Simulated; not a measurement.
How long does HSE06 take for B31CP32?

The system is a supercell of composition B31CP32. A run at the HSE06 level (64 atoms, 1×1×1 shifted k mesh) finished in 16 s, on one NVIDIA GB200 GPU and 8 threads of an Arm Neoverse V2. Every run below took under a minute.

Cell: 64 atoms, edges of 9.040 Å, angles of 90°, 11.54 Å³ per atom. Single point with forces, populations and analysis of states, run with an electronic-structure code. Settings: plane waves to 420 eV with PAW; a 1×1×1 shifted k mesh; spin-polarised; symmetry off. HSE06 took 16 s on one NVIDIA GB200 GPU and 8 threads of an Arm Neoverse V2. Result: largest force 0.103 eV/Å.

At one k point in this cell, the results of HSE06 may be off.

Starting cell: 64 atoms, edges of 9.040 Å, angles of 90°, 11.54 Å³ per atom. Its atoms' positions may differ from those above. Relaxation of the atoms, computed with an electronic-structure code. Further output: populations. Settings: plane waves to 420 eV with PAW; a 1×1×1 shifted k mesh; spin-polarised; symmetry off. PBEsol took 3.1 s on one NVIDIA GB200 GPU and 8 threads of an Arm Neoverse V2. Result: gap 0.12 eV, net moment 0.99 μB.

The HSE06 run was launched with:
    dft run in.yaml --threads 8 --pin off --max-ram 118750MiB --runs-dir r --events-out ev --progress --plain --backend cuda --devices 0, --max-vram 170GiB

Each time is the wall time of a single run on a host shared with other jobs, which makes it rough. Other jobs may have used the GPU too. The program was a development build of December 2026, and later builds may differ in speed. With spin, its times can include a search for a lower state. Gaps lie between the cell's highest filled and lowest empty level on the k mesh. The results hold for the settings shown, and need not be converged.
